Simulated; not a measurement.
# How long does PBE0 take for Zn12H32O12?

Zn12H32O12 has 56 atoms, and is taken here as neutral and with spin multiplicity 3, which need not be its ground state. A run at the PBE0-D4/def2-SVP level (700 basis functions) needed 34 s, on one NVIDIA H100 GPU and 4 threads of an AMD EPYC 7R13 (Zen 3). Every run below took under a minute.

Neighbour distances: Zn–Zn 2.60 to 3.01 Å, Zn–O 1.91 to 2.22 Å, Zn–H 1.54 to 1.81 Å, O–H 0.97 to 1.14 Å. No bond of normal length joins its 7 pieces, which come within 0.78 Å. Single points, run with an electronic-structure code. Settings: unrestricted; no search from other starts; density fitting. Hardware for each run: one NVIDIA H100 GPU and 4 threads of an AMD EPYC 7R13 (Zen 3).

| Method | Basis | Energy (hartree) | Dipole (D) | Wall time | Notes |
| --- | --- | --- | --- | --- | --- |
| PBE-D4 | def2-SVP (700 functions) | −22266.96487 | – | 11 s | started from an earlier run |
| r²SCAN | 6-31G* (640 functions) | −22270.42220 | 0.85 | 27 s | also forces |
| PBE0-D4 | def2-SVP (700 functions) | −22267.27113 | – | 34 s |  |

No ratio to PBE-D4/def2-SVP is drawn for r²SCAN/6-31G* or PBE0-D4/def2-SVP, since the runs differ in settings.

The PBE0-D4/def2-SVP run was launched with `dft run in.yaml --threads 4 --pin off --events-out ev --progress --plain --max-ram 41984MiB --backend cuda --devices 0, --max-vram 37GiB`.

Times are wall-clock times, each measured once on a host shared with other jobs, which makes it rough. Other jobs may have used the GPU too. The times of the program are those of a development build of December 2026. The results hold for the settings shown, and need not be converged.
